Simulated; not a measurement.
How long does CCSD(T) take for CH4FSSn?

CH4FSSn (SMILES [CH3][Sn]([F])[SH]) has 8 atoms, and is taken here as neutral and with spin multiplicity 2. A run at the CCSD(T)/def2-TZVPP level (210 basis functions) finished in 8.6 min, on 4 threads of an Arm Neoverse V1. Every run below took under ten minutes.

Neighbour distances include: Sn–S 2.42 Å, Sn–F 1.94 Å, Sn–C 2.17 Å, S–H 1.34 Å. Single points, computed with an electronic-structure code. Settings: unrestricted; core potential. Each run used 4 threads of an Arm Neoverse V1.

Method        Basis                       Energy (hartree)  Correlation energy (hartree)  Dipole (D)  Wall time  Notes
BLYP-D4       def2-TZVPP (210 functions)  −752.90043        –                             –           3.5 s
revPBE-D4     def2-TZVPP (210 functions)  −752.91568        –                             –           3.1 s
B97M-V        def2-TZVPP (210 functions)  −752.83132        –                             –           14 s
r²SCAN-D4     def2-TZVPP (210 functions)  −752.96109        –                             2.45        8.0 s      also forces
CAM-B3LYP-D4  def2-TZVPP (210 functions)  −752.91986        –                             –           6.0 s
HSE06-D4      def2-TZVPP (210 functions)  −752.67871        –                             –           4.9 s
PBE0-D4       def2-TZVPP (210 functions)  −752.69436        –                             –           4.9 s
PBE-QIDH      def2-TZVPP (210 functions)  −752.38647        –                             –           7.5 s      11 frozen orbitals
MP2           def2-QZVPP (386 functions)  −751.83734        −1.17654                      –           27 s       11 frozen orbitals
RPA@PBE       def2-TZVPP (210 functions)  −751.99414        −1.42028                      –           9.0 s      11 frozen orbitals
CCSD(T)       def2-TZVPP (210 functions)  −751.61051        −0.97054                      –           8.6 min    11 frozen orbitals

No ratio to BLYP-D4/def2-TZVPP is drawn for the higher levels, because of different settings or searches for a lower state.

The CCSD(T)/def2-TZVPP run was launched with:
    dft run in.yaml --threads 4 --pin off --events-out ev --progress --plain --max-ram 10444MiB

Times are wall-clock times, each measured once on a shared host, where other jobs can slow it. The program was a development build of December 2026, and later builds may differ in speed. Unless noted, its times include a search for a lower state from other starts. Results belong to these settings; their convergence is not shown here.
